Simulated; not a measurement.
# CH2Li: results and run times by method

CH2Li has 4 atoms, and is taken here as neutral and with spin multiplicity 4, which need not be its ground state. A run at the CCSD(T)/def2-QZVPP level (152 basis functions) needed 12 s, on 4 threads of an Arm Neoverse V1.

Neighbour distances: Li–C 1.91 Å, C–H 1.10 Å. Single points, computed with an electronic-structure code.

| Method | Basis | Energy (hartree) | Correlation energy (hartree) | Dipole (D) | Wall time | Hardware | Notes |
| --- | --- | --- | --- | --- | --- | --- | --- |
| PBE | 6-31G (22 functions) | −46.50630 | – | – | 0.66 s | 1 thread, Arm Neoverse V1 | unrestricted |
| r²SCAN | 6-31G (22 functions) | −46.56302 | – | 4.89 | 1.7 s | 1 thread, Arm Neoverse V1 | unrestricted; also forces |
| HF | 6-31G (22 functions) | −46.29979 | – | – | 0.12 s | 1 thread, Arm Neoverse V1 | unrestricted |
| B3LYP | 6-31G (22 functions) | −46.59853 | – | – | 0.63 s | 1 thread, Arm Neoverse V1 | unrestricted |
| CAM-B3LYP | 6-31G (22 functions) | −46.54810 | – | – | 0.75 s | 1 thread, Arm Neoverse V1 | unrestricted |
| ωB97X-V | 6-31G (22 functions) | −46.56243 | – | – | 3.3 s | 1 thread, Arm Neoverse V1 | unrestricted |
| B2PLYP | 6-31G (22 functions) | −46.51031 | – | – | 0.75 s | 1 thread, Arm Neoverse V1 | 2 frozen orbitals; unrestricted |
| RPA@PBE | 6-31G (22 functions) | −46.42754 | −0.13406 | – | 1.0 s | 1 thread, Arm Neoverse V1 | 2 frozen orbitals; unrestricted |
| CCSD(T) | 6-31G (22 functions) | −46.37279 | −0.07300 | – | 0.54 s | 1 thread, Arm Neoverse V1 | 1 frozen orbital; unrestricted |
| CCSD(T) | def2-QZVPP (152 functions) | −46.48563 | −0.15076 | – | 12 s | 4 threads, Arm Neoverse V1 | 2 frozen orbitals; unrestricted |
| CCSDT(Q) | 6-31G (22 functions) | −46.37268 | −0.07288 | – | 2.4 s | 1 thread, Arm Neoverse V1 | 2 frozen orbitals; unrestricted |
| CCSDTQ | 6-31G (22 functions) | −46.37269 | −0.07289 | – | 15 s | 1 thread, Arm Neoverse V1 | 2 frozen orbitals; unrestricted |
| full CI | 6-31G (22 functions) | −46.37266 | – | – | 8.5 s | 1 thread, Arm Neoverse V1 | 2 frozen orbitals; restricted open-shell |

No ratio to PBE/6-31G is drawn for the higher levels, because of different hardware or settings or searches for a lower state.

The CCSD(T)/def2-QZVPP run was launched with `dft run in.yaml --threads 4 --pin off --events-out ev --progress --plain --max-ram 9574MiB`.

Each time is the wall time of a single run on a host shared with other jobs, which makes it rough. The program was a development build of December 2026, and later builds may differ in speed. Unless noted, its times include a search for a lower state from other starts. The results hold for the settings shown, and need not be converged.
